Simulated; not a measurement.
# CFSSi at 2 levels of theory: results, times and hardware

CFSSi (SMILES FC#[Si][S]) has 4 atoms, and is taken here as neutral and with spin multiplicity 2. A run at the r²SCAN-D4/def2-SVP level (64 basis functions) needed 4.8 s, on 1 thread of an Intel Xeon Platinum 8259CL (Cascade Lake).

Neighbour distances: Si–S 1.98 Å, Si–C 1.78 Å, C–F 1.34 Å. Single points, run with an electronic-structure code. Settings: unrestricted. Each one ran with 1 thread of an Intel Xeon Platinum 8259CL (Cascade Lake).
- r²SCAN-D4 (def2-SVP, 64 functions; no search from other starts): 4.8 s; energy −825.06227 hartree
- HF (STO-3G, 28 functions): 3.3 s; energy −814.05921 hartree

No cost ratio is given, since the runs differ in settings. ⟨S²⟩ of the unrestricted determinant reaches 1.94, against 0.75 for a pure spin state.

The r²SCAN-D4/def2-SVP run was launched with `dft run input.yaml --threads 1 --pin off --max-ram 2610MiB --events-out events.jsonl --progress --plain --runs-dir runs`.

Each time is the wall time of a single run on a shared host, where other jobs can slow it. The program was a development build of December 2026, and later builds may differ in speed. Unless noted, its times include a search for a lower state from other starts. The results hold for the settings shown, and need not be converged.
